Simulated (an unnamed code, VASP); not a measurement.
# How long does r²SCAN take for TiNi2Al?

The system is a crystal of composition TiNi2Al. A relaxation of cell and atoms at the r²SCAN level (4 atoms, 14×14×14 k mesh) took 94 s in the unnamed code, on 1 thread of an Arm Neoverse V1.

Starting cell: 4 atoms, space group Fm-3m, edges of 4.170 Å, angles of 60°, 12.82 Å³ per atom. Relaxation of cell and atoms, computed with the unnamed code. Settings: plane waves to 500 eV with PAW; a 14×14×14 k mesh; no spin polarisation. r²SCAN took 94 s on 1 thread of an Arm Neoverse V1. Result: relaxed volume 12.49 Å³/atom, no gap.

The cell is the same as at the start above. Single point, run with VASP 6.6.1. Settings: plane waves to 600 eV with PAW (Al, Ni, Ti_sv); a 6×6×6 k mesh; no spin polarisation; PBE. Result: no gap, pressure 0.2 GPa.

The r²SCAN run was launched with `dft run input.yaml --threads 1 --pin off --max-ram 2560MiB --backend cpu --events-out ev --progress --plain --runs-dir out`.

Times are wall-clock times, each measured once on a host shared with other jobs, which makes it rough. The unnamed code was a development build of December 2026, and later builds may differ in speed. The results hold for the settings shown, and need not be converged.
